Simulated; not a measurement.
# How long does CCSD(T) take for B2SiHCl?

B2SiHCl (SMILES [SiH+]=B[B]Cl) has 5 atoms, and is taken here with a charge of +1 and with spin multiplicity 2. A run at the CCSD(T)/def2-SVP level (69 basis functions) finished in 5.7 s, on 1 thread of an Intel Xeon 6975P-C (Granite Rapids). Every run below took under a minute.

Neighbour distances: B–Cl 1.63 Å, B–Si 1.77 Å, B–B 1.57 Å, Si–H 1.48 Å. Single points, run with an electronic-structure code. Settings: unrestricted. Hardware for each run: 1 thread of an Intel Xeon 6975P-C (Granite Rapids).
- PBE0 (def2-TZVPD, 172 functions; also forces): 23 s; energy −799.27263 hartree
- MP2 (def2-TZVPP, 160 functions; 12 frozen orbitals): 26 s; energy −798.45324 hartree, correlation energy −0.41558 hartree
- CCSD(T) (def2-SVP, 69 functions; 12 frozen orbitals): 5.7 s; energy −798.12676 hartree, correlation energy −0.39878 hartree

No ratio to PBE0/def2-TZVPD is drawn for MP2/def2-TZVPP or CCSD(T)/def2-SVP, since the runs differ in settings. ⟨S²⟩ of the unrestricted determinant reaches 1.28, against 0.75 for a pure spin state. The T1 diagnostic reaches 0.068, so coupled cluster is less dependable here than usual.

Another geometry was used too. Neighbour distances: B–Cl 1.60 Å, B–Si 1.81 Å, B–B 1.50 Å, Si–H 1.46 Å. Single point, computed with an electronic-structure code. Settings: def2-SVP (69 functions); unrestricted; no search from other starts. r²SCAN-D4 took 3.9 s on 1 thread of an Intel Xeon 6975P-C (Granite Rapids). Result: energy −799.21956 hartree.

The CCSD(T)/def2-SVP run was launched with `dft run input.yaml --threads 1 --pin off --max-ram 2610MiB --events-out events.jsonl --progress --plain --runs-dir runs`.

Times are wall-clock times, each measured once on a host shared with other jobs, which makes it rough. The times of the program are those of a development build of December 2026. Unless noted, its times include a search for a lower state from other starts. Results belong to these settings; their convergence is not shown here.
